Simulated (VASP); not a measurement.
NaCa3 at 2 levels of theory: results, times and hardware

The system is a crystal of composition NaCa3. A run at the r²SCAN level (4 atoms, 4×4×4 k mesh) took 78 s in VASP, with 1 MPI rank on an Intel Xeon 6975P-C (Granite Rapids). Every run below took under five minutes.

Starting cell: 4 atoms, space group Pm-3m, edges of 5.960 Å, angles of 90°, 52.93 Å³ per atom. Relaxation of cell and atoms, run with VASP 6.6.1. Settings: plane waves to 500 eV with PAW (Ca_sv, Na_pv); a 3×3×3 k mesh; no spin polarisation. LDA took 47 s with 1 MPI rank on an Intel Xeon Platinum 8481C (Sapphire Rapids). Result: relaxed volume 56.95 Å³/atom, no gap.

Another cell: 4 atoms, space group Pm-3m, edges of 5.511 Å, angles of 90°, 41.84 Å³ per atom. Single point, run with VASP 6.6.1. Settings: plane waves to 520 eV with PAW (Ca_sv, Na_pv); a 4×4×4 k mesh; no spin polarisation. r²SCAN took 78 s with 1 MPI rank on an Intel Xeon 6975P-C (Granite Rapids). Result: no gap, pressure 0.0 GPa.

The time of r²SCAN includes a first step with PBE, which took 16 s.

Each step of the r²SCAN run was launched with:
    mpirun -np 1 vasp_std > vasp.out

Each time is the wall time of a single run on a shared host, where other jobs can slow it. Results belong to these settings; their convergence is not shown here.
